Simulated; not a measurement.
# Timings for K2LiNbF6: PBE and r²SCAN

The system is a crystal of composition K2LiNbF6. A run at the r²SCAN level (10 atoms, 6×6×6 k mesh) took 26 min, on 2 threads of an Arm Neoverse N1.

Cell: 10 atoms, space group Fm-3m, edges of 5.928 Å, angles of 60°, 14.73 Å³ per atom. Single points with forces, stress, Bader charges, populations and fields on a grid, run with an electronic-structure code. Settings: plane waves to 500 eV with PAW; a 6×6×6 k mesh; spin-polarised. Each one ran with 2 threads of an Arm Neoverse N1.

| Method | Gap (eV) | Pressure (GPa) | Largest force (eV/Å) | Net moment (μB) | Wall time |
| --- | --- | --- | --- | --- | --- |
| PBE | none | −1.0 | 0.230 | 2.00 | 64 s |
| r²SCAN | 0.60 | −3.6 | 0.294 | 2.00 | 26 min |

No ratio is drawn from the two times, since the runs differ in settings. r²SCAN gives a gap of 0.60 eV where PBE gives none.

The r²SCAN run was launched with `dft run input.yaml --threads 2 --pin off --max-ram 4096MiB --backend cpu --events-out ev --progress --plain --runs-dir out`.

Times are wall-clock times, each measured once on a host shared with other jobs, which makes it rough. The program was a development build of December 2026, and later builds may differ in speed. With spin, its times can include a search for a lower state. Gaps are read on the k mesh, which can miss the band edges. Results belong to these settings; their convergence is not shown here.
